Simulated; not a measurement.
# Timings for Ga12CO18: PBE, HSE06 and more

The system is a supercell of composition Ga12CO18. A run at the HSE06 level (31 atoms, 1×1×1 shifted k mesh) finished in 29 s, on 8 threads of an Arm Neoverse V1, building on an earlier run. Every run below took under a minute.

Cell: 31 atoms, edges of 9.250, 5.877 and 6.416 Å, angles of 103.3°, 103.9° and 90°, 10.61 Å³ per atom. Single points with forces, run with an electronic-structure code. Settings: a 1×1×1 shifted k mesh; no spin polarisation. Hardware for each run: 8 threads of an Arm Neoverse V1.

| Method | Basis | Gap (eV) | Largest force (eV/Å) | Wall time | Notes |
| --- | --- | --- | --- | --- | --- |
| PBE | PAW (an earlier set), 550 eV | 1.41 | 0.020 | 4.1 s |  |
| r²SCAN | PAW (an earlier set), 500 eV | 1.73 | 0.293 | 5.5 s |  |
| HSE06 | PAW (an earlier set), 420 eV | 2.69 | 0.316 | 29 s | started from an earlier run; also populations and analysis of states |

No ratio to PBE is drawn for r²SCAN or HSE06, since the runs differ in settings. At one k point in this cell, the results of HSE06 may be off.

The HSE06 run was launched with `dft run input.yaml --threads 8 --pin off --max-ram 18841MiB --backend cpu --events-out ev --progress --plain --runs-dir out`.

Each time is the wall time of a single run on a host shared with other jobs, which makes it rough. The program was a development build of December 2026, and later builds may differ in speed. Gaps lie between the cell's highest filled and lowest empty level on the k mesh. The 1×1×1 mesh is coarse, and a denser one would cost more. The results hold for the settings shown, and need not be converged.
